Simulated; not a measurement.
# Nb2O5 at 2 levels of theory: results, times and hardware

The system is a crystal of composition Nb2O5. A run at the r²SCAN level (7 atoms, 6×6×8 k mesh) took 14 s, on 4 threads of an Arm Neoverse V1, building on an earlier run. Every run below took under a minute.

Cell: 7 atoms, space group P-3m1, edges of 6.578, 6.578 and 3.993 Å, angles of 90°, 90° and 120°, 21.37 Å³ per atom. Single points, computed with an electronic-structure code. Settings: no spin polarisation. Hardware for each run: 4 threads of an Arm Neoverse V1.

| Method | Basis | k mesh | Gap (eV) | Pressure (GPa) | Largest force (eV/Å) | Wall time | Notes |
| --- | --- | --- | --- | --- | --- | --- | --- |
| PBE | PAW, 420 eV | 3×3×4 | 2.24 | 0.0 | 0.029 | 1.0 s | also forces and stress |
| r²SCAN | PAW, 500 eV | 6×6×8 | 2.64 | – | – | 14 s | started from an earlier run; also bands on a path |

No cost ratio is given, since the runs differ in settings.

The r²SCAN run was launched with `dft run input.yaml --threads 4 --pin off --max-ram 8192MiB --backend cpu --events-out ev --progress --plain --runs-dir out`.

Times are wall-clock times, each measured once on a host shared with other jobs, which makes it rough. The program was a development build of December 2026, and later builds may differ in speed. Gaps are read on the k mesh, which can miss the band edges. Results belong to these settings; their convergence is not shown here.
